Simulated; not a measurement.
# How long does HSE06 take for RbZnCl3?

The system is a crystal of composition RbZnCl3. A run at the HSE06 level (5 atoms, 2×2×2 k mesh) finished in 4.7 s, on 4 threads of an Arm Neoverse V2. Every run below took under a minute.

Cell: 5 atoms, space group Pm-3m, edges of 4.938 Å, angles of 90°, 24.08 Å³ per atom. Single points with forces and stress, run with an electronic-structure code. Settings: no spin polarisation.

| Method | Basis | k mesh | Gap (eV) | Pressure (GPa) | Wall time | Hardware | Notes |
| --- | --- | --- | --- | --- | --- | --- | --- |
| PBE | PAW, 420 eV | 4×4×4 | 1.54 | 1.6 | 0.87 s | 4 threads, Arm Neoverse V2 | also fields on a grid |
| r²SCAN | PAW, 500 eV | 4×4×4 | 2.19 | 0.0 | 3.8 s | 2 threads, Arm Neoverse V2 |  |
| HSE06 | PAW, 420 eV | 2×2×2 | 3.02 | 1.0 | 4.7 s | 4 threads, Arm Neoverse V2 |  |

No ratio to PBE is drawn for r²SCAN or HSE06, since the runs differ in hardware or settings.

Starting cell: 5 atoms, space group Pm-3m, edges of 4.897 Å, angles of 90°, 23.49 Å³ per atom. Relaxation of cell and atoms, computed with an electronic-structure code. Further output: fields on a grid. Settings: plane waves to 500 eV with PAW; a 6×6×6 k mesh; no spin polarisation. r²SCAN+rVV10 took 26 s on 2 threads of an Arm Neoverse V2. Result: relaxed volume 23.61 Å³/atom, gap 2.24 eV.

The HSE06 run was launched with `dft run input.yaml --threads 4 --pin off --max-ram 4608MiB --backend cpu --events-out ev --progress --plain --runs-dir out`.

Times are wall-clock times, each measured once on a shared host, where other jobs can slow it. The program was a development build of December 2026, and later builds may differ in speed. Gaps are read on the k mesh, which can miss the band edges. Results belong to these settings; their convergence is not shown here.
